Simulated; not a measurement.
# The cost of calculations on Na

The system is a crystal of composition Na. A run at the r²SCAN level (8 atoms, 4×8×4 k mesh) needed 80 s, on 2 threads of an Arm Neoverse V1.

Cell: 8 atoms, space group Pnma, edges of 8.097, 4.529 and 8.682 Å, angles of 90°, 39.80 Å³ per atom. Single points with forces and stress, computed with an electronic-structure code. Settings: no spin polarisation.
- PBE (plane waves to 420 eV with PAW; 6×10×6 mesh; also analysis of states): 8.5 min on 2 threads of an Arm Neoverse N1; no gap, pressure 0.0 GPa, largest force 0.057 eV/Å
- r²SCAN (plane waves to 500 eV with PAW; 4×8×4 mesh; also Bader charges and fields on a grid): 80 s on 2 threads of an Arm Neoverse V1; no gap, pressure 0.0 GPa, largest force 0.057 eV/Å

No cost ratio is given, since the runs differ in hardware and settings.

The r²SCAN run was launched with `dft run input.yaml --threads 2 --pin off --max-ram 4096MiB --backend cpu --events-out ev --progress --plain --runs-dir out`.

Times are wall-clock times, each measured once on a shared host, where other jobs can slow it. The program was a development build of December 2026, and later builds may differ in speed. The results hold for the settings shown, and need not be converged.
